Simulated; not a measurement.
# SiHS2Cl at 2 levels of theory: results, times and hardware

SiHS2Cl has 5 atoms, and is taken here as neutral and with spin multiplicity 1. A geometry optimisation at the B3LYP-D4/def2-SVP level (77 basis functions) needed 11 s, on 1 thread of an Arm Neoverse V2.

Neighbour distances at the start: S–S 2.14 Å, Si–Cl 1.99 Å, Si–S 2.13 Å, Si–H 1.44 Å. Geometry optimisations, computed with an electronic-structure code. Settings: def2-SVP (77 functions).
- PBE-D4: 6.0 s on 1 thread of an Intel Xeon 6975P-C (Granite Rapids); energy −1545.59719 hartree, dipole 1.52 D
- B3LYP-D4: 11 s on 1 thread of an Arm Neoverse V2; energy −1546.33631 hartree, dipole 1.60 D

No cost ratio is given, since the runs differ in hardware.

The B3LYP-D4 run was launched with `dft run input.yaml --threads 1 --pin off --max-ram 2048MiB --backend cpu --events-out ev --progress --plain --runs-dir out`.

Times are wall-clock times, each measured once on a shared host, where other jobs can slow it. The program was a development build of December 2026, and later builds may differ in speed. Unless noted, its times include a search for a lower state from other starts. Results belong to these settings; their convergence is not shown here.
